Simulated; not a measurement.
# How long does PBE0 take for Hg2S2?

Hg2S2 has 4 atoms, and is taken here as neutral and with spin multiplicity 3, which need not be its ground state. A run at the PBE0/def2-TZVPD level (184 basis functions) took 16 s, on 4 threads of an Arm Neoverse V2. Every run below took under five minutes.

Neighbour distances at the start: Hg–Hg 2.89 Å, Hg–S 2.52 Å. Geometry optimisation, run with an electronic-structure code. Settings: def2-SVP (100 functions); unrestricted; no search from other starts; core potential. r²SCAN-D4 took 89 s on 4 threads of an Arm Neoverse V2. Result: energy −1103.15417 hartree.

The geometry is the same as at the start above. Single point, run with an electronic-structure code. Settings: def2-TZVPD (184 functions); unrestricted; no search from other starts; core potential. PBE0 took 16 s on 4 threads of an Arm Neoverse V2. Result: energy −1103.05749 hartree.

The PBE0/def2-TZVPD run was launched with `dft run in.yaml --threads 4 --pin off --events-out ev --progress --plain --max-ram 3916MiB`.

Each time is the wall time of a single run on a shared host, where other jobs can slow it. The program was a development build of December 2026, and later builds may differ in speed. Results belong to these settings; their convergence is not shown here.
